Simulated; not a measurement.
Timings for CH3NS2: PBE, CCSD(T) and more

CH3NS2 has 7 atoms, and is taken here as neutral and with spin multiplicity 1. A run at the CCSD(T)/def2-TZVPP level (188 basis functions) needed 37 s, on 2 threads of an AMD EPYC 7B13 (Zen 3). Every run below took under a minute.

Neighbour distances: C–S 1.64 to 1.76 Å, C–N 1.34 Å, S–H 1.34 Å, N–H 1.01 Å. Single points, run with an electronic-structure code. Settings: def2-TZVPP (188 functions). Hardware for each run: 2 threads of an AMD EPYC 7B13 (Zen 3).

Method     Energy (hartree)  Correlation energy (hartree)  HOMO–LUMO gap (eV)  Wall time  Notes
PBE-D4     −890.67098        –                             –                   1.7 s
r²SCAN-D4  −891.01153        –                             –                   3.2 s
B3LYP-D4   −891.16060        –                             –                   2.3 s
PBE0-D4    −890.73372        –                             5.35                2.5 s
ωB97M-V    −891.03463        –                             –                   6.5 s
CCSD(T)    −889.97362        −0.78869                      –                   37 s       12 frozen orbitals

On like hardware and at like settings, r²SCAN-D4 took about 1.9 times as long as PBE-D4, ωB97M-V about 3.8 times and CCSD(T) about 21 times.

The CCSD(T) run was launched with:
    dft run in.yaml --threads 2 --pin off --events-out ev --progress --plain --max-ram 4352MiB

Times are wall-clock times, each measured once on a host shared with other jobs, which makes it rough. The times of the program are those of a development build of December 2026. Unless noted, its times include a search for a lower state from other starts. Results belong to these settings; their convergence is not shown here.
